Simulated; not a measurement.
# What LDA and CCSD(T) cost for CH4F2MoO3

CH4F2MoO3 (SMILES C[O][Mo](=[O])([OH])([F])[F]) has 11 atoms, and is taken here as neutral and with spin multiplicity 1. A run at the CCSD(T)/def2-SVP level (135 basis functions) took 44 s, on 4 threads of an Arm Neoverse V2. Every run below took under a minute.

Neighbour distances include: Mo–F 1.85 to 1.87 Å, Mo–O 1.65 to 1.90 Å, C–O 1.40 Å, O–H 0.96 Å. Single points, computed with an electronic-structure code. Settings: core potential. Each run used 4 threads of an Arm Neoverse V2.

| Method | Basis | Energy (hartree) | Correlation energy (hartree) | HOMO–LUMO gap (eV) | Dipole (D) | Wall time | Notes |
| --- | --- | --- | --- | --- | --- | --- | --- |
| LDA | def2-TZVPP (298 functions) | −531.17787 | – | 3.56 | – | 1.8 s |  |
| BLYP-D4 | def2-TZVPP (298 functions) | −534.46244 | – | 3.58 | – | 3.3 s |  |
| B97M-V | def2-TZVPP (298 functions) | −534.37260 | – | 4.02 | – | 14 s |  |
| r²SCAN-D4 | def2-TZVPP (298 functions) | −534.34726 | – | 3.92 | 3.67 | 7.0 s | also forces |
| HSE06-D4 | def2-TZVPP (298 functions) | −533.98218 | – | 5.06 | – | 4.9 s |  |
| PBE0-D4 | def2-TZVPP (298 functions) | −534.00306 | – | 5.85 | – | 4.5 s |  |
| ωB97X-V | def2-TZVPP (298 functions) | −534.28116 | – | 10.43 | – | 13 s |  |
| B2PLYP | def2-TZVPP (298 functions) | −534.13596 | – | – | – | 12 s | 6 frozen orbitals |
| MP2 | def2-TZVPP (298 functions) | −533.51842 | −2.01491 | – | – | 9.0 s | 6 frozen orbitals |
| RPA@PBE | def2-TZVPP (298 functions) | −534.30007 | −2.92769 | – | – | 12 s | 6 frozen orbitals |
| CCSD(T) | def2-SVP (135 functions) | −532.43694 | −1.55757 | – | – | 44 s | 6 frozen orbitals |

With matching settings and hardware, B2PLYP/def2-TZVPP took about 6.6 times as long as LDA/def2-TZVPP, MP2/def2-TZVPP about 5.2 times and RPA@PBE/def2-TZVPP about 6.6 times. No ratio to LDA/def2-TZVPP is drawn for r²SCAN-D4/def2-TZVPP or CCSD(T)/def2-SVP, since the runs differ in settings.

The CCSD(T)/def2-SVP run was launched with `dft run in.yaml --threads 4 --pin off --events-out ev --progress --plain --max-ram 11315MiB`.

Each time is the wall time of a single run on a shared host, where other jobs can slow it. The program was a development build of December 2026, and later builds may differ in speed. Unless noted, its times include a search for a lower state from other starts. Results belong to these settings; their convergence is not shown here.
